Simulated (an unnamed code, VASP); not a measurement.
How long does B3LYP take for TlS?

The system is a crystal of composition TlS. A run at the B3LYP-D4 level (2 atoms, 4×4×4 k mesh) took 5.0 min in VASP, with 1 MPI rank on an Intel Xeon Platinum 8488C (Sapphire Rapids).

Cell: 2 atoms, space group Pm-3m, edges of 3.596 Å, angles of 90°, 23.24 Å³ per atom. Single points, run with VASP 6.6.1. Settings: no spin polarisation.

Method    Basis                        k mesh  Gap (eV)  Pressure (GPa)  Wall time  Hardware                                                 Notes
PBE       PAW (S_GW, Tl_d_GW), 500 eV  5×5×5   none      0.4             17 s       1 MPI rank, Intel Xeon Platinum 8488C (Sapphire Rapids)
r²SCAN    PAW (S, Tl_d), 550 eV        5×5×5   none      0.7             17 s       1 MPI rank, Intel Xeon 6975P-C (Granite Rapids)          also fields on a grid
B3LYP-D4  PAW (S, Tl_d), 400 eV        4×4×4   none      −0.6            5.0 min    1 MPI rank, Intel Xeon Platinum 8488C (Sapphire Rapids)
HSE06     PAW (S, Tl_d), 400 eV        5×5×5   none      −2.4            17 min     1 MPI rank, Intel Xeon Platinum 8259CL (Cascade Lake)

No ratio to PBE is drawn for r²SCAN, B3LYP-D4 or HSE06, since the runs differ in hardware or settings. The times of r²SCAN, B3LYP-D4 and HSE06 include a first step with PBE, which took 4.2 s, 3.2 s and 12 s.

The cell is the same as above. Single points, computed with the unnamed code.

Method      Basis                           k mesh  Gap (eV)  Pressure (GPa)  Hardware                                                 Notes
PBE         PAW, 420 eV                     7×7×7   none      0.2             2 threads, Intel Xeon Platinum 8488C (Sapphire Rapids)   no spin polarisation; also forces and stress
r²SCAN+SOC  fully relativistic PAW, 500 eV  5×5×5   none      –               2 threads, Intel Xeon 6975P-C (Granite Rapids)           noncollinear spin; also fields on a grid and optical spectra
HSE06       PAW, 600 eV                     5×5×5   none      –               4 threads, Intel Xeon at 2.5 GHz (Skylake/Cascade Lake)  no spin polarisation; also forces

No ratio to PBE is drawn for r²SCAN+SOC or HSE06, since the runs differ in hardware and settings.

Each step of the B3LYP-D4 run was launched with:
    mpirun -np 1 vasp_std > vasp.out

Times are wall-clock times, each measured once on a shared host, where other jobs can slow it. The unnamed code was a development build of December 2026. Results belong to these settings; their convergence is not shown here.
